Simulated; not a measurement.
# The cost of calculations on GaSi2H6O2Cl

GaSi2H6O2Cl has 12 atoms, and is taken here as neutral and with spin multiplicity 1. A run at the CCSD(T)/def2-SVP level (144 basis functions) needed 45 s, on 2 threads of an Intel Xeon Platinum 8259CL (Cascade Lake).

Neighbour distances include: Ga–Cl 2.76 Å, Ga–O 1.81 Å, Si–Cl 2.12 Å, Si–O 1.62 to 1.69 Å. Single points, run with an electronic-structure code. Hardware for each run: 2 threads of an Intel Xeon Platinum 8259CL (Cascade Lake).

| Method | Basis | Energy (hartree) | Correlation energy (hartree) | Wall time | Notes |
| --- | --- | --- | --- | --- | --- |
| MP2 | def2-TZVPP (320 functions) | −3115.30538 | −1.12925 | 24 s | 26 frozen orbitals |
| CCSD(T) | def2-SVP (144 functions) | −3114.33094 | −0.97100 | 45 s | 26 frozen orbitals |

No ratio is drawn from the two times, since the runs differ in settings.

Another geometry was used too. Neighbour distances include: Ga–Cl 2.32 Å, Ga–O 1.82 Å, Si–Cl 2.13 Å, Si–O 1.58 to 1.69 Å. Single point, run with an electronic-structure code. Settings: def2-SVP (144 functions); no search from other starts. r²SCAN-D4 took 5.1 s on 2 threads of an Intel Xeon Platinum 8259CL (Cascade Lake). Result: energy −3117.42954 hartree, HOMO–LUMO gap 5.50 eV.

The CCSD(T)/def2-SVP run was launched with `dft run input.yaml --threads 2 --pin off --max-ram 6090MiB --events-out events.jsonl --progress --plain --runs-dir runs`.

Each time is the wall time of a single run on a host shared with other jobs, which makes it rough. The times of the program are those of a development build of December 2026. Unless noted, its times include a search for a lower state from other starts. Results belong to these settings; their convergence is not shown here.
